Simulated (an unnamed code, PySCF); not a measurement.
# C4H13BFN at 4 levels of theory: results, times and hardware

C4H13BFN (SMILES CC[N+](C)(C)[BH2-]F) has 20 atoms, and is taken here as neutral and with spin multiplicity 1. A run at the CCSD(T)/def2-SVP level (163 basis functions) took 67 s in the unnamed code, on 4 threads of an Arm Neoverse V1.

Neighbour distances include: B–F 1.40 Å, C–N 1.48 to 1.49 Å, C–C 1.52 Å, B–N 1.69 Å. Single points, computed with the unnamed code. Each one ran with 4 threads of an Arm Neoverse V1.

| Method | Basis | Energy (hartree) | Correlation energy (hartree) | Wall time | Notes |
| --- | --- | --- | --- | --- | --- |
| MP2 | def2-TZVPP (399 functions) | −339.09994 | −1.30837 | 14 s | 7 frozen orbitals |
| CCSD(T) | def2-SVP (163 functions) | −338.57115 | −1.16318 | 67 s | 7 frozen orbitals |

No ratio is drawn from the two times, since the runs differ in settings.

Another geometry was used too. Neighbour distances include: B–F 1.39 Å, C–N 1.46 to 1.47 Å, C–C 1.52 Å, B–N 1.68 Å. NMR calculation with field gradients, computed with PySCF 2.14.0 (with in-house routines). Settings: pcSseg-1 (184 functions); density fitting; PBE0. Result: mean C shielding 150.0 ppm, mean H shielding 29.40 ppm, HOMO–LUMO gap 8.23 eV.

Neighbour distances include: B–F 1.39 Å, C–N 1.46 to 1.47 Å, C–C 1.52 Å, B–N 1.68 Å. Single point, run with the unnamed code. Settings: def2-SVP (163 functions); no search from other starts. r²SCAN-D4 took 2.5 s on 4 threads of an Arm Neoverse V1. Result: energy −339.29986 hartree.

The CCSD(T)/def2-SVP run was launched with `dft run input.yaml --threads 4 --pin off --max-ram 7830MiB --events-out events.jsonl --progress --plain --runs-dir runs`.

Each time is the wall time of a single run on a shared host, where other jobs can slow it. The times of the unnamed code are those of a development build of December 2026. Unless noted, its times include a search for a lower state from other starts. The results hold for the settings shown, and need not be converged.
